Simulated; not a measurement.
# Timings for CsCl: PBEsol and r²SCAN

The system is a periodic cell of composition CsCl. A relaxation of cell and atoms at the r²SCAN+rVV10 level (4 atoms, 6×6×4 k mesh) finished in 93 s, on 2 threads of an Intel Xeon Platinum 8259CL (Cascade Lake).

Starting cell: 4 atoms, edges of 5.828, 5.828 and 6.846 Å, angles of 90°, 90° and 119.8°, 50.44 Å³ per atom. Relaxation of cell and atoms, computed with an electronic-structure code. Further output: fields on a grid. Settings: plane waves to 500 eV with PAW; a 6×6×4 k mesh; no spin polarisation. r²SCAN+rVV10 took 93 s on 2 threads of an Intel Xeon Platinum 8259CL (Cascade Lake). Result: relaxed volume 51.53 Å³/atom, gap 4.91 eV.

Starting cell: 8 atoms, space group P1, edges of 11.722, 5.914 and 6.869 Å, angles of 91.6°, 89.6° and 120.9°, 51.05 Å³ per atom. Relaxation of cell and atoms, computed with an electronic-structure code. Settings: plane waves to 420 eV with PAW; a 2×4×4 k mesh; no spin polarisation. PBEsol took 45 s on 2 threads of an Intel Xeon Platinum 8259CL (Cascade Lake). Result: relaxed volume 50.47 Å³/atom, gap 4.57 eV.

The r²SCAN+rVV10 run was launched with `dft run input.yaml --threads 2 --pin off --max-ram 2211MiB --backend cpu --events-out ev --progress --plain --runs-dir out`.

Each time is the wall time of a single run on a shared host, where other jobs can slow it. The program was a development build of December 2026, and later builds may differ in speed. Gaps are read on the k mesh, which can miss the band edges. Results belong to these settings; their convergence is not shown here.
